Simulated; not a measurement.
# CH9BSiSn at 8 levels of theory: results, times and hardware

CH9BSiSn (SMILES [BH2][SnH]([CH3])[SiH3]) has 13 atoms, and is taken here as neutral and with spin multiplicity 1. A run at the CCSD(T)/def2-TZVPP level (280 basis functions) needed 2.7 min, on 4 threads of an Intel Xeon Platinum 8559C (Emerald Rapids). Every run below took under five minutes.

Neighbour distances include: Sn–Si 2.58 Å, Sn–C 2.15 Å, B–Sn 2.24 Å, Sn–H 1.72 Å. Single points, computed with an electronic-structure code. Settings: core potential. Each one ran with 4 threads of an Intel Xeon Platinum 8559C (Emerald Rapids).

| Method | Basis | Energy (hartree) | Correlation energy (hartree) | HOMO–LUMO gap (eV) | Dipole (D) | Wall time | Notes |
| --- | --- | --- | --- | --- | --- | --- | --- |
| PBE-D4 | def2-TZVPP (280 functions) | −571.87826 | – | 2.96 | 0.73 | 2.5 s | also forces |
| r²SCAN-D4 | def2-TZVPP (280 functions) | −572.14985 | – | 3.50 | 0.75 | 3.9 s | also forces |
| PBE0-D4 | def2-TZVPP (280 functions) | −571.94054 | – | 4.91 | – | 3.3 s |  |
| ωB97M-V | def2-TZVPP (280 functions) | −572.01010 | – | 8.74 | 0.80 | 11 s | also forces |
| ωB97X-V | def2-TZVPP (280 functions) | −572.06479 | – | 9.18 | – | 8.0 s |  |
| B2PLYP | def2-TZVPP (280 functions) | −571.73643 | – | – | – | 7.0 s | 11 frozen orbitals |
| MP2 | def2-QZVPP (536 functions) | −571.06421 | −0.98697 | – | – | 24 s | 11 frozen orbitals |
| CCSD(T) | def2-TZVPP (280 functions) | −570.89150 | −0.82808 | – | – | 2.7 min | 11 frozen orbitals |

At the same numerical settings on the same kind of machine, r²SCAN-D4/def2-TZVPP took about 1.5 times as long as PBE-D4/def2-TZVPP, and ωB97M-V/def2-TZVPP about 4.2 times. No ratio to PBE-D4/def2-TZVPP is drawn for the other higher levels, since the runs differ in settings.

The CCSD(T)/def2-TZVPP run was launched with `dft run in.yaml --threads 4 --pin off --events-out ev --progress --plain --max-ram 10444MiB`.

Each time is the wall time of a single run on a host shared with other jobs, which makes it rough. The program was a development build of December 2026, and later builds may differ in speed. Unless noted, its times include a search for a lower state from other starts. Results belong to these settings; their convergence is not shown here.
